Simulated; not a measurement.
# AlNH4Se: results and run times by method

AlNH4Se (SMILES [NH2][AlH][SeH]) has 7 atoms, and is taken here as neutral and with spin multiplicity 1. A run at the CCSD(T)/def2-TZVPP level (177 basis functions) needed 39 s, on 2 threads of an Arm Neoverse V2. Every run below took under a minute.

Neighbour distances include: Al–Se 2.32 Å, Al–N 1.76 Å, Se–H 1.47 Å, Al–H 1.58 Å. Single points, run with an electronic-structure code. Hardware for each run: 2 threads of an Arm Neoverse V2.

| Method | Basis | Energy (hartree) | Correlation energy (hartree) | HOMO–LUMO gap (eV) | Dipole (D) | Wall time | Notes |
| --- | --- | --- | --- | --- | --- | --- | --- |
| LDA | def2-TZVPP (177 functions) | −2696.30118 | – | 4.65 | – | 1.1 s |  |
| revPBE-D4 | def2-TZVPP (177 functions) | −2700.99345 | – | 4.77 | – | 1.7 s |  |
| B97M-V | def2-TZVPP (177 functions) | −2700.74954 | – | 5.24 | – | 7.0 s |  |
| r²SCAN-D4 | def2-TZVPP (177 functions) | −2701.18522 | – | 5.33 | 1.49 | 3.8 s | also forces |
| HSE06-D4 | def2-TZVPP (177 functions) | −2700.78541 | – | 5.87 | – | 2.8 s |  |
| PBE0-D4 | def2-TZVPP (177 functions) | −2700.79178 | – | 6.63 | – | 2.3 s |  |
| ωB97X-V | def2-TZVPP (177 functions) | −2700.97347 | – | 10.79 | – | 6.5 s |  |
| PBE-QIDH | def2-TZVPP (177 functions) | −2700.37732 | – | – | – | 4.1 s | 15 frozen orbitals |
| MP2 | def2-QZVPP (336 functions) | −2699.61239 | −0.89608 | – | – | 12 s | 15 frozen orbitals |
| RPA@PBE | def2-TZVPP (177 functions) | −2699.53854 | −0.92111 | – | – | 3.7 s | 15 frozen orbitals |
| CCSD(T) | def2-TZVPP (177 functions) | −2699.27615 | −0.61732 | – | – | 39 s | 15 frozen orbitals |

On like hardware and at like settings, PBE-QIDH/def2-TZVPP took about 3.9 times as long as LDA/def2-TZVPP, RPA@PBE/def2-TZVPP about 3.5 times and CCSD(T)/def2-TZVPP about 37 times. No ratio to LDA/def2-TZVPP is drawn for r²SCAN-D4/def2-TZVPP or MP2/def2-QZVPP, since the runs differ in settings.

The CCSD(T)/def2-TZVPP run was launched with `dft run in.yaml --threads 2 --pin off --events-out ev --progress --plain --max-ram 4352MiB`.

Times are wall-clock times, each measured once on a shared host, where other jobs can slow it. The program was a development build of December 2026, and later builds may differ in speed. Unless noted, its times include a search for a lower state from other starts. The results hold for the settings shown, and need not be converged.
